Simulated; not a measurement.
# What B3LYP5 and B3LYP cost for C3H5F3O

C3H5F3O (SMILES OC(CF)C(F)F) has 12 atoms, and is taken here as neutral and with spin multiplicity 3, which need not be its ground state. A run at the B3LYP/pcseg-2 level (280 basis functions) needed 7.0 s, on 4 threads of an Intel Xeon Platinum 8488C (Sapphire Rapids). Every run below took under ten seconds.

Neighbour distances include: C–F 1.35 to 1.39 Å, C–O 1.40 Å, C–C 1.51 to 1.52 Å, O–H 0.96 Å. Single points, run with an electronic-structure code. Settings: unrestricted.

| Method | Basis | Energy (hartree) | Dipole (D) | Wall time | Hardware | Notes |
| --- | --- | --- | --- | --- | --- | --- |
| B3LYP | pcseg-2 (280 functions) | −492.01768 | – | 7.0 s | 4 threads, Intel Xeon Platinum 8488C (Sapphire Rapids) |  |
| B3LYP5 | 6-31G* (108 functions) | −491.54051 | 1.36 | 1.8 s | 8 threads, Intel Xeon Platinum 8581C (Emerald Rapids) | also forces |

No ratio is drawn from the two times, since the runs differ in hardware and settings.

The B3LYP/pcseg-2 run was launched with `dft run in.yaml --threads 4 --pin off --events-out ev --progress --plain --max-ram 11315MiB`.

Times are wall-clock times, each measured once on a shared host, where other jobs can slow it. The times of the program are those of a development build of December 2026. Unless noted, its times include a search for a lower state from other starts. Results belong to these settings; their convergence is not shown here.
